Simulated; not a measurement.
# GaSiH2O at 2 levels of theory: results, times and hardware

GaSiH2O has 5 atoms, and is taken here with a charge of −1 and with spin multiplicity 1. A run at the r²SCAN-D4/def2-SVPD level (101 basis functions) took 4.8 s, on 1 thread of an Intel Xeon at 2.5 GHz (Skylake/Cascade Lake). Every run below took under ten seconds.

Neighbour distances: Ga–Si 2.78 Å, Si–O 1.53 Å. No bond of normal length joins GaSiO, H and H, which come within 2.35 Å. Single points, run with an electronic-structure code. Each one ran with 1 thread of an Intel Xeon at 2.5 GHz (Skylake/Cascade Lake).
- r²SCAN-D4 (def2-SVPD, 101 functions; no search from other starts): 4.8 s; energy −2290.29294 hartree
- HF (STO-3G, 34 functions): 2.4 s; energy −2261.05559 hartree

No cost ratio is given, since the runs differ in settings.

The r²SCAN-D4/def2-SVPD run was launched with `dft run input.yaml --threads 1 --pin off --max-ram 2610MiB --events-out events.jsonl --progress --plain --runs-dir runs`.

Times are wall-clock times, each measured once on a host shared with other jobs, which makes it rough. The program was a development build of December 2026, and later builds may differ in speed. Unless noted, its times include a search for a lower state from other starts. The results hold for the settings shown, and need not be converged.
